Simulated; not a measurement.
# How long does CCSD(T) take for C6H5F3O?

C6H5F3O (SMILES C=C(C=O)C=CC(F)(F)F) has 15 atoms, and is taken here as neutral and with spin multiplicity 1. A run at the CCSD(T)/def2-SVP level (165 basis functions) took 2.2 min, on 2 threads of an Intel Xeon Platinum 8488C (Sapphire Rapids). Every run below took under five minutes.

Neighbour distances: C–F 1.35 Å, C–O 1.21 Å, C–C 1.34 to 1.50 Å, C–H 1.09 to 1.12 Å. Single points, run with an electronic-structure code. Hardware for each run: 2 threads of an Intel Xeon Platinum 8488C (Sapphire Rapids).

| Method | Basis | Energy (hartree) | Correlation energy (hartree) | Wall time | Notes |
| --- | --- | --- | --- | --- | --- |
| MP2 | def2-TZVPP (380 functions) | −605.42745 | −1.90940 | 27 s | 10 frozen orbitals |
| CCSD(T) | def2-SVP (165 functions) | −604.40162 | −1.60434 | 2.2 min | 10 frozen orbitals |

No cost ratio is given, since the runs differ in settings.

Another geometry was used too. Neighbour distances: C–F 1.34 to 1.35 Å, C–O 1.20 Å, C–C 1.33 to 1.50 Å, C–H 1.08 to 1.11 Å. Single point, computed with an electronic-structure code. Settings: def2-SVP (165 functions); no search from other starts. r²SCAN-D4 took 3.6 s on 2 threads of an Intel Xeon Platinum 8488C (Sapphire Rapids). Result: energy −605.59968 hartree, HOMO–LUMO gap 3.48 eV.

The CCSD(T)/def2-SVP run was launched with `dft run input.yaml --threads 2 --pin off --max-ram 5220MiB --events-out events.jsonl --progress --plain --runs-dir runs`.

Times are wall-clock times, each measured once on a host shared with other jobs, which makes it rough. The times of the program are those of a development build of December 2026. Unless noted, its times include a search for a lower state from other starts. The results hold for the settings shown, and need not be converged.
